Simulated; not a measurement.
# The cost of calculations on GaCl4

GaCl4 has 5 atoms, and is taken here with a charge of −1 and with spin multiplicity 3, which need not be its ground state. A run at the PBE0-D4/def2-TZVPD level (238 basis functions) finished in 53 s, on 4 threads of an AMD EPYC 9B14. Every run below took under a minute.

Neighbour distances: Ga–Cl 2.23 Å. Single points, computed with an electronic-structure code. Settings: def2-TZVPD (238 functions); unrestricted; no search from other starts. Each one ran with 4 threads of an AMD EPYC 9B14.

| Method | Energy (hartree) | Wall time | Notes |
| --- | --- | --- | --- |
| PBE-D4 | −3764.83401 | 9.0 s | started from an earlier run |
| r²SCAN-D4 | −3765.72743 | 22 s | started from an earlier run |
| PBE0-D4 | −3764.99097 | 53 s |  |

No ratio to PBE-D4 is drawn for r²SCAN-D4 or PBE0-D4, because of different settings or a start from an earlier run. The highest filled level lies above zero in at least one run, where the extra charge is then held only by the finite basis.

The PBE0-D4 run was launched with `dft run in.yaml --threads 4 --pin off --events-out ev --progress --plain --max-ram 3916MiB`.

Times are wall-clock times, each measured once on a host shared with other jobs, which makes it rough. The times of the program are those of a development build of December 2026. The results hold for the settings shown, and need not be converged.
